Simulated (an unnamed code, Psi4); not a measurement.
How long does CCSD(T) take for CuPClF3?

CuPClF3 (SMILES F[P+](F)(F)[Cu-][Cl]) has 6 atoms, and is taken here as neutral and with spin multiplicity 1. A run at the CCSD(T)/def2-TZVPP level (241 basis functions) needed 3.6 min in the unnamed code, on 4 threads of an Arm Neoverse V2. Every run below took under five minutes.

Neighbour distances: Cu–Cl 2.08 Å, Cu–P 2.12 Å, P–F 1.55 Å. Single points, run with the unnamed code. Hardware for each run: 4 threads of an Arm Neoverse V2.

Method     Basis                       Energy (hartree)  Correlation energy (hartree)  HOMO–LUMO gap (eV)  Dipole (D)  Wall time  Notes
LDA        def2-TZVPP (241 functions)  −2734.60222       –                             3.78                –           1.1 s
BLYP-D4    def2-TZVPP (241 functions)  −2742.06300       –                             3.83                –           1.7 s
B97M-V     def2-TZVPP (241 functions)  −2741.31616       –                             4.25                –           6.5 s
r²SCAN-D4  def2-TZVPP (241 functions)  −2741.79193       –                             4.25                4.73        4.5 s      also forces
BHLYP-D4   def2-TZVPP (241 functions)  −2741.79807       –                             7.90                –           3.7 s
HSE06-D4   def2-TZVPP (241 functions)  −2741.13498       –                             5.12                –           3.7 s
PBE0-D4    def2-TZVPP (241 functions)  −2741.16412       –                             5.90                –           3.5 s
PBE-QIDH   def2-TZVPP (241 functions)  −2740.70449       –                             –                   –           6.0 s      22 frozen orbitals
MP2        def2-QZVPP (411 functions)  −2739.67008       −1.76230                      –                   –           14 s       22 frozen orbitals
RPA@PBE    def2-TZVPP (241 functions)  −2739.99853       −2.29382                      –                   –           7.0 s      22 frozen orbitals
CCSD(T)    def2-TZVPP (241 functions)  −2739.44966       −1.62158                      –                   –           3.6 min    22 frozen orbitals

With matching settings and hardware, PBE-QIDH/def2-TZVPP took about 5.7 times as long as LDA/def2-TZVPP, RPA@PBE/def2-TZVPP about 6.7 times and CCSD(T)/def2-TZVPP about 210 times. No ratio to LDA/def2-TZVPP is drawn for r²SCAN-D4/def2-TZVPP or MP2/def2-QZVPP, since the runs differ in settings.

Neighbour distances: Cu–Cl 2.08 Å, Cu–P 2.12 Å, P–F 1.55 Å. Single points, run with Psi4 1.11. Settings: density fitting.

Method     Basis                       Energy (hartree)  Correlation energy (hartree)  HOMO–LUMO gap (eV)  Dipole (D)  Notes
PBE-D4     def2-TZVPP (241 functions)  −2741.11580       –                             3.85                4.50
r²SCAN-D4  def2-TZVPP (241 functions)  −2741.79150       –                             4.25                4.73
ωB97M-V    def2-TZVPP (241 functions)  −2741.77681       –                             10.18               5.21
MP2        def2-QZVPP (411 functions)  −2740.02078       −2.11333                      –                   –           18 frozen orbitals; density fitting for correlation

No ratio to PBE-D4/def2-TZVPP is drawn for r²SCAN-D4/def2-TZVPP, ωB97M-V/def2-TZVPP or MP2/def2-QZVPP, since the runs differ in hardware or settings.

The CCSD(T)/def2-TZVPP run was launched with:
    dft run in.yaml --threads 4 --pin off --events-out ev --progress --plain --max-ram 10444MiB

Each time is the wall time of a single run on a shared host, where other jobs can slow it. The unnamed code was a development build of December 2026, and later builds may differ in speed. Unless noted, its times include a search for a lower state from other starts. The results hold for the settings shown, and need not be converged.
